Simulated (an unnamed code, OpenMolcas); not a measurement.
# How long does CCSD(T) take for Si2NH5F?

Si2NH5F (SMILES N[Si](F)[SiH3]) has 9 atoms, and is taken here as neutral and with spin multiplicity 2. A run at the CCSD(T)/def2-TZVPP level (216 basis functions) needed 9.5 s in the unnamed code, on one NVIDIA H100 GPU and 2 threads of an AMD EPYC 7R13 (Zen 3).

Neighbour distances include: Si–Si 2.35 Å, Si–F 1.65 Å, Si–N 1.72 Å, Si–H 1.49 to 1.50 Å. Single points, computed with the unnamed code. Settings: def2-SVP (89 functions); unrestricted. Each run used 1 thread of an Arm Neoverse V1.

| Method | Energy (hartree) | Correlation energy (hartree) | Wall time | Notes |
| --- | --- | --- | --- | --- |
| PBE | −735.84270 | – | 3.6 s |  |
| SVWN5 | −732.88309 | – | 1.7 s |  |
| r²SCAN | −736.18603 | – | 8.7 s |  |
| HF | −734.39767 | – | 1.6 s |  |
| B3LYP | −736.35081 | – | 4.8 s |  |
| PBE0-D4 | −735.91233 | – | 5.1 s |  |
| ωB97M-V | −736.20588 | – | 21 s |  |
| B2PLYP | −735.91867 | – | 5.7 s | 12 frozen orbitals |
| MP2 | −734.93240 | −0.53472 | 1.8 s | 12 frozen orbitals |
| RPA@PBE | −735.24821 | −0.89661 | 6.6 s | 12 frozen orbitals |
| CCSD(T) | −734.98982 | −0.59215 | 23 s | 12 frozen orbitals |

No ratio to PBE is drawn for the higher levels, because of different settings or searches for a lower state. MP2 gives 90 % of the correlation energy of CCSD(T).

Another geometry was used too. Neighbour distances include: Si–Si 2.37 Å, Si–F 1.61 Å, Si–N 1.72 Å, Si–H 1.49 Å. Single points, run with the unnamed code. Settings: unrestricted.

| Method | Basis | Energy (hartree) | Correlation energy (hartree) | Dipole (D) | Wall time | Hardware | Notes |
| --- | --- | --- | --- | --- | --- | --- | --- |
| PBE-D4 | def2-TZVPP (216 functions) | −736.26083 | – | 2.19 | 3.5 s | 2 threads, AMD EPYC 7R13 (Zen 3) | also forces |
| MP2 | def2-QZVPP (404 functions) | −735.58433 | −0.74565 | – | 8.0 s | 1 × NVIDIA H100 + 2 threads, AMD EPYC 7R13 (Zen 3) | 12 frozen orbitals |
| CCSD(T) | def2-TZVPP (216 functions) | −735.56569 | −0.75349 | – | 9.5 s | 1 × NVIDIA H100 + 2 threads, AMD EPYC 7R13 (Zen 3) | 12 frozen orbitals |

No ratio to PBE-D4/def2-TZVPP is drawn for MP2/def2-QZVPP or CCSD(T)/def2-TZVPP, since the runs differ in hardware and settings.

Another geometry was used too. Neighbour distances include: Si–Si 2.35 Å, Si–F 1.62 Å, Si–N 1.70 Å, Si–H 1.49 Å. Single points, run with OpenMolcas 26.06. Settings: def2-SVP (89 functions). Each run used 1 thread of an AMD EPYC 7R43 (Zen 3).

| Method | Energy (hartree) | Dipole (D) | Notes |
| --- | --- | --- | --- |
| PBE | −735.84075 | 2.13 | unrestricted; also forces |
| r²SCAN | −736.18515 | 2.14 | unrestricted |
| HF | −734.39826 | 2.17 | unrestricted; also forces |
| PBE0 | −735.90576 | 2.14 | unrestricted; also forces |
| CCSD(T) | −734.98885 | – | 12 frozen orbitals; restricted open-shell |

The CCSD(T)/def2-TZVPP run was launched with `dft run in.yaml --threads 2 --pin off --events-out ev --progress --plain --max-ram 32768MiB --backend cuda --devices 0, --max-vram 18GiB`.

Times are wall-clock times, each measured once on a host shared with other jobs, which makes it rough. Other jobs may have used the GPU too. The times of the unnamed code are those of a development build of December 2026. Unless noted, its times include a search for a lower state from other starts. Results belong to these settings; their convergence is not shown here.
